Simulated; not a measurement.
# The cost of calculations on C2H2AlFTe

C2H2AlFTe (SMILES C#[C][Al]([F])[TeH]) has 7 atoms, and is taken here as neutral and with spin multiplicity 1. A run at the CCSD(T)/def2-SVP level (96 basis functions) finished in 39 s, on 1 thread of an AMD EPYC (Zen 3).

Neighbour distances include: Al–Te 2.52 Å, Al–F 1.66 Å, Al–C 1.89 Å, C–C 1.22 Å. Single points, computed with an electronic-structure code. Settings: core potential. Each one ran with 1 thread of an AMD EPYC (Zen 3).

| Method | Basis | Energy (hartree) | Correlation energy (hartree) | HOMO–LUMO gap (eV) | Dipole (D) | Wall time | Notes |
| --- | --- | --- | --- | --- | --- | --- | --- |
| PBE0 | def2-TZVPD (234 functions) | −687.55758 | – | 5.48 | 1.76 | 45 s | also forces |
| MP2 | def2-TZVPP (213 functions) | −686.49740 | −1.08201 | – | – | 30 s | 12 frozen orbitals |
| CCSD(T) | def2-SVP (96 functions) | −685.75847 | −0.65631 | – | – | 39 s | 12 frozen orbitals |

No ratio to PBE0/def2-TZVPD is drawn for MP2/def2-TZVPP or CCSD(T)/def2-SVP, since the runs differ in settings.

Another geometry was used too. Neighbour distances include: Al–Te 2.51 Å, Al–F 1.66 Å, Al–C 1.94 Å, C–C 1.21 Å. Single point, computed with an electronic-structure code. Settings: def2-SVP (96 functions); no search from other starts; core potential. r²SCAN-D4 took 9.0 s on 1 thread of an AMD EPYC (Zen 3). Result: energy −687.53257 hartree.

The CCSD(T)/def2-SVP run was launched with `dft run input.yaml --threads 1 --pin off --max-ram 2610MiB --events-out events.jsonl --progress --plain --runs-dir runs`.

Each time is the wall time of a single run on a host shared with other jobs, which makes it rough. The times of the program are those of a development build of December 2026. Unless noted, its times include a search for a lower state from other starts. Results belong to these settings; their convergence is not shown here.
